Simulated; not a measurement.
# Ga2GeH3 at 2 levels of theory: results, times and hardware

Ga2GeH3 (SMILES [Ga][GeH2][GaH+]) has 6 atoms, and is taken here with a charge of +1 and with spin multiplicity 1. A run at the CCSD(T)/def2-TZVP level (162 basis functions) finished in 68 s, on 2 threads of an Arm Neoverse V2. Every run below took under five minutes.

Neighbour distances: Ga–Ge 2.44 to 2.84 Å, Ge–H 1.56 Å, Ga–H 1.57 Å. Single points, run with an electronic-structure code. Each one ran with 2 threads of an Arm Neoverse V2.

| Method | Basis | Energy (hartree) | Correlation energy (hartree) | HOMO–LUMO gap (eV) | Wall time | Notes |
| --- | --- | --- | --- | --- | --- | --- |
| PBE0 | def2-TZVPD (189 functions) | −5927.49108 | – | 4.05 | 9.0 s | also forces |
| CCSD(T) | def2-TZVP (162 functions) | −5924.06311 | −0.68053 | – | 68 s | 27 frozen orbitals |

No ratio is drawn from the two times, since the runs differ in settings.

The CCSD(T)/def2-TZVP run was launched with `dft run input.yaml --threads 2 --pin off --max-ram 4350MiB --events-out events.jsonl --progress --plain --runs-dir runs`.

Each time is the wall time of a single run on a shared host, where other jobs can slow it. The program was a development build of December 2026, and later builds may differ in speed. Unless noted, its times include a search for a lower state from other starts. The results hold for the settings shown, and need not be converged.
